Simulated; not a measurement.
# C3H2ClNO at 4 levels of theory: results, times and hardware

C3H2ClNO (SMILES Clc1cocn1) has 8 atoms, and is taken here as neutral and with spin multiplicity 1. A run at the MP2/def2-TZVPP level (225 basis functions) needed 10 s, on 2 threads of an Intel Xeon at 2.7 GHz. Every run below took under a minute.

Neighbour distances include: C–Cl 1.72 Å, C–O 1.35 to 1.36 Å, C–N 1.30 to 1.38 Å, C–C 1.37 Å. Single points, run with an electronic-structure code. Each one ran with 2 threads of an Intel Xeon at 2.7 GHz.
- PBE0 (def2-TZVPD, 252 functions; also forces): 14 s; energy −705.35461 hartree, HOMO–LUMO gap 6.61 eV, dipole 2.21 D
- MP2 (def2-TZVPP, 225 functions; 10 frozen orbitals): 10 s; energy −704.73358 hartree, correlation energy −1.08303 hartree
- CCSD(T) (def2-SVP, 98 functions; 10 frozen orbitals): 11 s; energy −704.12929 hartree, correlation energy −0.92252 hartree

No ratio to PBE0/def2-TZVPD is drawn for MP2/def2-TZVPP or CCSD(T)/def2-SVP, since the runs differ in settings.

Another geometry was used too. Neighbour distances include: C–Cl 1.69 Å, C–O 1.33 to 1.35 Å, C–N 1.29 to 1.36 Å, C–C 1.37 Å. Single point, run with an electronic-structure code. Settings: def2-SVP (98 functions); no search from other starts. r²SCAN-D4 took 2.1 s on 2 threads of an Intel Xeon at 2.7 GHz. Result: energy −705.18190 hartree.

The MP2/def2-TZVPP run was launched with `dft run input.yaml --threads 2 --pin off --max-ram 4350MiB --events-out events.jsonl --progress --plain --runs-dir runs`.

Each time is the wall time of a single run on a host shared with other jobs, which makes it rough. The times of the program are those of a development build of December 2026. Unless noted, its times include a search for a lower state from other starts. Results belong to these settings; their convergence is not shown here.
